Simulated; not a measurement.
# The cost of calculations on WH4

WH4 has 5 atoms, and is taken here as neutral and with spin multiplicity 3, which need not be its ground state. A run at the CCSDT(Q)/def2-TZVPP level (112 basis functions) finished in 43 s, on one NVIDIA H100 GPU and 2 threads of an AMD EPYC 7R13 (Zen 3).

Neighbour distances: W–H 1.70 Å. Single points, computed with an electronic-structure code. Settings: core potential.

| Method | Basis | Energy (hartree) | Correlation energy (hartree) | Wall time | Hardware | Notes |
| --- | --- | --- | --- | --- | --- | --- |
| PBE | def2-TZVPP (112 functions) | −69.40378 | – | 3.7 s | 1 × NVIDIA H100 + 2 threads, AMD EPYC 7R13 (Zen 3) | unrestricted |
| B97M-V | def2-TZVPP (112 functions) | −69.38058 | – | 2.7 s | 1 × NVIDIA H100 + 2 threads, AMD EPYC 7R13 (Zen 3) | unrestricted |
| r²SCAN | def2-TZVPP (112 functions) | −69.41337 | – | 3.2 s | 1 × NVIDIA H100 + 2 threads, AMD EPYC 7R13 (Zen 3) | unrestricted |
| HF | def2-TZVPP (112 functions) | −68.63314 | – | 0.88 s | 1 thread, AMD EPYC 7R13 (Zen 3) | unrestricted |
| B3LYP | def2-TZVPP (112 functions) | −69.41329 | – | 5.0 s | 1 × NVIDIA H100 + 2 threads, AMD EPYC 7R13 (Zen 3) | unrestricted |
| PBE0 | def2-TZVPP (112 functions) | −69.36010 | – | 4.5 s | 1 × NVIDIA H100 + 2 threads, AMD EPYC 7R13 (Zen 3) | unrestricted |
| ωB97M-V | def2-TZVPP (112 functions) | −69.25838 | – | 6.0 s | 1 × NVIDIA H100 + 2 threads, AMD EPYC 7R13 (Zen 3) | unrestricted |
| B2PLYP | def2-TZVPP (112 functions) | −69.16863 | – | 3.2 s | 1 × NVIDIA H100 + 2 threads, AMD EPYC 7R13 (Zen 3) | 4 frozen orbitals; unrestricted |
| MP2 | def2-SVP (52 functions) | −68.76406 | −0.16586 | 3.5 s | 1 thread, Intel Xeon Platinum 8259CL (Cascade Lake) | 4 frozen orbitals; restricted open-shell; also forces |
| RPA@PBE | def2-TZVPP (112 functions) | −69.01681 | −0.42255 | 2.7 s | 1 × NVIDIA H100 + 2 threads, AMD EPYC 7R13 (Zen 3) | 4 frozen orbitals; unrestricted |
| CCSD(T) | def2-TZVPP (112 functions) | −68.87219 | −0.23904 | 8.0 s | 1 × NVIDIA H100 + 2 threads, AMD EPYC 7R13 (Zen 3) | 4 frozen orbitals; unrestricted |
| CCSDT(Q) | def2-TZVPP (112 functions) | −68.87358 | −0.24043 | 43 s | 1 × NVIDIA H100 + 2 threads, AMD EPYC 7R13 (Zen 3) | 4 frozen orbitals; unrestricted |

No ratio to PBE/def2-TZVPP is drawn for the higher levels, because of different hardware or settings or searches for a lower state. CCSDT(Q)/def2-TZVPP lies 1.39 millihartree below CCSD(T)/def2-TZVPP.

The CCSDT(Q)/def2-TZVPP run was launched with `dft run in.yaml --threads 2 --pin off --events-out ev --progress --plain --max-ram 24576MiB --backend cuda --devices 0, --max-vram 18GiB`.

Each time is the wall time of a single run on a host shared with other jobs, which makes it rough. Other jobs may have used the GPU too. The times of the program are those of a development build of December 2026. Unless noted, its times include a search for a lower state from other starts. The results hold for the settings shown, and need not be converged.
